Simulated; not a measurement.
# Timings for B2SiH6: PBE, CCSD(T) and more

B2SiH6 has 9 atoms, and is taken here as neutral and with spin multiplicity 1. A run at the CCSD(T)/def2-TZVPP level (188 basis functions) took 29 s, on 2 threads of an Arm Neoverse V2. Every run below took under a minute.

Neighbour distances: B–Si 1.91 to 1.98 Å, Si–H 1.49 to 1.65 Å, B–H 1.19 to 1.39 Å. Single points, run with an electronic-structure code. Settings: def2-TZVPP (188 functions). Each one ran with 2 threads of an Arm Neoverse V2.

| Method | Energy (hartree) | Correlation energy (hartree) | HOMO–LUMO gap (eV) | Wall time | Notes |
| --- | --- | --- | --- | --- | --- |
| PBE-D4 | −342.49122 | – | – | 1.8 s |  |
| r²SCAN-D4 | −342.66933 | – | – | 3.5 s |  |
| B3LYP-D4 | −342.78323 | – | – | 2.4 s |  |
| PBE0-D4 | −342.53724 | – | 4.60 | 2.4 s |  |
| ωB97M-V | −342.66386 | – | – | 8.0 s |  |
| CCSD(T) | −342.13887 | −0.41263 | – | 29 s | 7 frozen orbitals |

At the same numerical settings on the same kind of machine, r²SCAN-D4 took about 2.0 times as long as PBE-D4, ωB97M-V about 4.6 times and CCSD(T) about 16 times.

The CCSD(T) run was launched with `dft run in.yaml --threads 2 --pin off --events-out ev --progress --plain --max-ram 4352MiB`.

Times are wall-clock times, each measured once on a host shared with other jobs, which makes it rough. The times of the program are those of a development build of December 2026. Unless noted, its times include a search for a lower state from other starts. Results belong to these settings; their convergence is not shown here.
